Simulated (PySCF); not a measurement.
# CH3B2F4 at 3 levels of theory: results, times and hardware

CH3B2F4 (SMILES FB(F)C[BH-](F)F) has 10 atoms, and is taken here with a charge of −1 and with spin multiplicity 1. A run at the HSE06/ma-def2-SVP level (141 basis functions) finished in 14 s in PySCF, on 1 thread of an Arm Neoverse V2. Every run below took under a minute.

Neighbour distances: B–F 1.35 to 1.43 Å, B–C 1.52 to 1.68 Å, C–H 1.10 Å, B–H 1.25 Å. Single points, run with PySCF 2.14.0 (with in-house routines). Settings: density fitting. Each one ran with 1 thread of an Arm Neoverse V2.

| Method | Basis | Energy (hartree) | HOMO–LUMO gap (eV) | Wall time |
| --- | --- | --- | --- | --- |
| r²SCAN | def2-SV(P) (104 functions) | −488.67874 | 5.73 | 7.8 s |
| HSE06 | ma-def2-SVP (141 functions) | −488.49546 | 5.22 | 14 s |
| ωB97X-D3(BJ) | ma-def2-SVP (141 functions) | −489.03380 | 9.15 | 4.8 s |

No ratio to r²SCAN/def2-SV(P) is drawn for HSE06/ma-def2-SVP or ωB97X-D3(BJ)/ma-def2-SVP, since the runs differ in settings.

Times are wall-clock times, each measured once on a shared host, where other jobs can slow it. Results belong to these settings; their convergence is not shown here.
